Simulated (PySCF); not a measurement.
# What CAM-B3LYP and PBE0 cost for CH4AsNS

CH4AsNS (SMILES N=C=S.[AsH3]) has 8 atoms, and is taken here as neutral and with spin multiplicity 1. An NMR calculation at the PBE0/pcSseg-2 level (234 basis functions) needed 34 s in PySCF, on 1 thread of an Arm Neoverse V1. Every run below took under a minute.

Neighbour distances: C–S 1.58 Å, C–N 1.20 Å, As–H 1.52 Å, N–H 1.01 Å. No bond of normal length joins CHNS and AsH3, which come within 3.53 Å. TDDFT calculation with polarisability, run with PySCF 2.14.0 (with in-house routines). Settings: def2-SVPD (137 functions); density fitting. CAM-B3LYP (6 singlets and 2 triplets) took 17 s on 1 thread of an Arm Neoverse V1. Result: lowest singlet excitation 4.43 eV, HOMO–LUMO gap 8.69 eV.

The geometry is the same as above. NMR calculation with field gradients, computed with PySCF 2.14.0 (with in-house routines). Settings: pcSseg-2 (234 functions); density fitting. PBE0 took 34 s on 1 thread of an Arm Neoverse V1. Result: mean C shielding 18.5 ppm, mean H shielding 28.21 ppm, HOMO–LUMO gap 6.39 eV.

Each time is the wall time of a single run on a host shared with other jobs, which makes it rough. Results belong to these settings; their convergence is not shown here.
